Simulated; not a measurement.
# CH4F2OSi: results and run times by method

CH4F2OSi has 9 atoms, and is taken here as neutral and with spin multiplicity 1. A run at the CCSD(T)/def2-TZVPP level (222 basis functions) finished in 80 s, on 4 threads of a virtual AMD Turin.

Neighbour distances include: Si–F 1.63 Å, Si–O 2.08 Å, C–O 1.44 Å, O–H 0.96 Å. The geometry need not be a minimum. Single points, computed with an electronic-structure code. Each one ran with 4 threads of a virtual AMD Turin.

| Method | Basis | Energy (hartree) | Correlation energy (hartree) | HOMO–LUMO gap (eV) | Wall time | Notes |
| --- | --- | --- | --- | --- | --- | --- |
| BLYP-D4 | def2-TZVPP (222 functions) | −605.13298 | – | – | 1.8 s |  |
| PBE-D4 | def2-TZVPP (222 functions) | −604.69638 | – | – | 1.9 s |  |
| B97M-V | def2-TZVPP (222 functions) | −604.99369 | – | – | 6.0 s |  |
| r²SCAN-D4 | def2-TZVPP (222 functions) | −604.99383 | – | – | 2.4 s |  |
| HF | STO-3G (33 functions) | −595.25977 | – | – | 0.20 s |  |
| B3LYP-D4 | def2-TZVPP (222 functions) | −605.20092 | – | – | 2.1 s |  |
| PBE0-D4 | def2-TZVPP (222 functions) | −604.72496 | – | 6.33 | 2.3 s |  |
| ωB97M-V | def2-TZVPP (222 functions) | −605.05911 | – | – | 6.5 s |  |
| PBE-QIDH | def2-TZVPP (222 functions) | −604.59767 | – | – | 4.4 s | 9 frozen orbitals |
| MP2 | def2-QZVPP (418 functions) | −604.26474 | −1.12048 | – | 14 s | 9 frozen orbitals |
| RPA@PBE | def2-TZVPP (222 functions) | −604.66346 | −1.60922 | – | 4.5 s | 9 frozen orbitals |
| CCSD(T) | def2-TZVPP (222 functions) | −604.21008 | −1.09069 | – | 80 s | 9 frozen orbitals |

On like hardware and at like settings, PBE-QIDH/def2-TZVPP took about 2.3 times as long as PBE-D4/def2-TZVPP, RPA@PBE/def2-TZVPP about 2.4 times and CCSD(T)/def2-TZVPP about 43 times. No ratio to PBE-D4/def2-TZVPP is drawn for MP2/def2-QZVPP, since the runs differ in settings.

The CCSD(T)/def2-TZVPP run was launched with `dft run in.yaml --threads 4 --pin off --events-out ev --progress --plain --max-ram 9574MiB`.

Each time is the wall time of a single run on a shared host, where other jobs can slow it. The times of the program are those of a development build of December 2026. Unless noted, its times include a search for a lower state from other starts. The results hold for the settings shown, and need not be converged.
